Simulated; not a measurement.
# LiVSiCO7 at 2 levels of theory: results, times and hardware

The system is a periodic cell of composition LiVSiCO7. A run at the r²SCAN level (22 atoms, 4×3×3 k mesh) took 72 s, on 1 thread of an Arm Neoverse V2. Every run below took under five minutes.

Cell: 22 atoms, space group P2_1/m, edges of 5.294, 6.373 and 8.167 Å, angles of 90°, 96.1° and 90°, 12.45 Å³ per atom. Single points with forces, stress, populations and field gradients, computed with an electronic-structure code. Settings: a 4×3×3 k mesh; no spin polarisation. Each run used 1 thread of an Arm Neoverse V2.

| Method | Basis | Gap (eV) | Pressure (GPa) | Largest force (eV/Å) | Wall time |
| --- | --- | --- | --- | --- | --- |
| PBE | PAW, 420 eV | 1.43 | −1.8 | 0.639 | 32 s |
| r²SCAN | PAW, 500 eV | 1.65 | −6.4 | 1.109 | 72 s |

No cost ratio is given, since the runs differ in settings. The forces show that the atoms are well away from equilibrium.

The r²SCAN run was launched with `dft run input.yaml --threads 1 --pin off --max-ram 2560MiB --backend cpu --events-out ev --progress --plain --runs-dir out`.

Times are wall-clock times, each measured once on a host shared with other jobs, which makes it rough. The times of the program are those of a development build of December 2026. Gaps are read on the k mesh, which can miss the band edges. Results belong to these settings; their convergence is not shown here.
